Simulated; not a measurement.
# Si8H8 at 8 levels of theory: results, times and hardware

Si8H8 has 16 atoms, and is taken here with a charge of +1 and with spin multiplicity 2. A run at the RPA@PBE/def2-SVP level (184 basis functions) needed 12 s, on 4 threads of an Arm Neoverse V1, building on an earlier run. Every run below took under a minute.

Neighbour distances: Si–Si 2.31 to 2.70 Å, Si–H 1.50 Å. Single points, computed with an electronic-structure code. Settings: unrestricted; no search from other starts. Hardware for each run: 4 threads of an Arm Neoverse V1.

| Method | Basis | Energy (hartree) | Correlation energy (hartree) | Wall time | Notes |
| --- | --- | --- | --- | --- | --- |
| PBE-D4 | def2-SVP (184 functions) | −2318.60546 | – | 8.5 s | started from an earlier run |
| r²SCAN-D4 | def2-TZVP (344 functions) | −2320.35597 | – | 51 s | started from an earlier run; also forces |
| HF | 6-31G (120 functions) | −2315.42379 | – | 3.4 s |  |
| B3LYP-D4 | 6-31G (120 functions) | −2320.34382 | – | 8.0 s |  |
| PBE0-D4 | def2-SVP (184 functions) | −2318.82368 | – | 13 s | started from an earlier run |
| ωB97M-V | 6-31++G** (224 functions) | −2320.18581 | – | 44 s | density fitting |
| MP2 | def2-SVP (184 functions) | −2315.81727 | −0.72773 | 11 s | 40 frozen orbitals; started from an earlier run |
| RPA@PBE | def2-SVP (184 functions) | −2316.36150 | −1.36611 | 12 s | 40 frozen orbitals; started from an earlier run |

With matching settings and hardware, B3LYP-D4/6-31G took about 2.4 times as long as HF/6-31G. No ratio to HF/6-31G is drawn for the other higher levels, since the runs differ in settings.

The RPA@PBE/def2-SVP run was launched with `dft run in.yaml --threads 4 --pin off --events-out ev --progress --plain --max-ram 6963MiB`.

Times are wall-clock times, each measured once on a shared host, where other jobs can slow it. The times of the program are those of a development build of December 2026. Results belong to these settings; their convergence is not shown here.
